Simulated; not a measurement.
Timings for AlSbH5Te: HF and r²SCAN

AlSbH5Te (SMILES [AlH3-][SbH2+][Te]) has 8 atoms, and is taken here as neutral and with spin multiplicity 2. A run at the r²SCAN-D4/def2-SVP level (95 basis functions) finished in 5.7 s, on 2 threads of an Arm Neoverse V1. Every run below took under ten seconds.

Neighbour distances: Sb–Te 2.65 Å, Al–Sb 2.77 Å, Sb–H 1.69 Å, Al–H 1.56 to 1.57 Å. Single points, computed with an electronic-structure code. Settings: unrestricted. Each run used 2 threads of an Arm Neoverse V1.

Method     Basis                    Energy (hartree)  Wall time  Notes
r²SCAN-D4  def2-SVP (95 functions)  −753.74871        5.7 s      no search from other starts; core potential
HF         STO-3G (68 functions)    −13040.42026      4.5 s

No cost ratio is given, since the runs differ in settings.

The r²SCAN-D4/def2-SVP run was launched with:
    dft run input.yaml --threads 2 --pin off --max-ram 4350MiB --events-out events.jsonl --progress --plain --runs-dir runs

Times are wall-clock times, each measured once on a host shared with other jobs, which makes it rough. The times of the program are those of a development build of December 2026. Unless noted, its times include a search for a lower state from other starts. Results belong to these settings; their convergence is not shown here.
